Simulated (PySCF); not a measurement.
# C6H6F: results and run times by method

C6H6F (SMILES FC1=CC=CC[CH+]1) has 13 atoms, and is taken here with a charge of +1 and with spin multiplicity 1. A run at the B3LYP-D3(BJ)/def2-TZVP level (253 basis functions) took 14 s in PySCF, on 1 thread of an Arm Neoverse V2.

Neighbour distances: C–F 1.31 Å, C–C 1.37 to 1.46 Å, C–H 1.09 to 1.12 Å. Single points, computed with PySCF 2.14.0 (with in-house routines). Settings: def2-TZVP (253 functions); density fitting. Each one ran with 1 thread of an Arm Neoverse V2.

| Method | Energy (hartree) | HOMO–LUMO gap (eV) | Wall time |
| --- | --- | --- | --- |
| BLYP-D3(BJ) | −331.82468 | 2.53 | 27 s |
| OPBE | −331.75566 | 2.59 | 31 s |
| TPSS-D3(BJ) | −331.97180 | 2.63 | 46 s |
| B3LYP-D3(BJ) | −331.92785 | 3.97 | 14 s |
| PBE0-D3(BJ) | −331.53610 | 4.35 | 14 s |
| ωB97X-D3(BJ) | −332.01611 | 8.54 | 17 s |

With matching settings and hardware, PBE0-D3(BJ) took about 0.52 times as long as BLYP-D3(BJ). A ratio under one can come from fewer iterations or a quieter host. No ratio to BLYP-D3(BJ) is drawn for TPSS-D3(BJ), since the runs differ in settings.

Times are wall-clock times, each measured once on a host shared with other jobs, which makes it rough. Results belong to these settings; their convergence is not shown here.
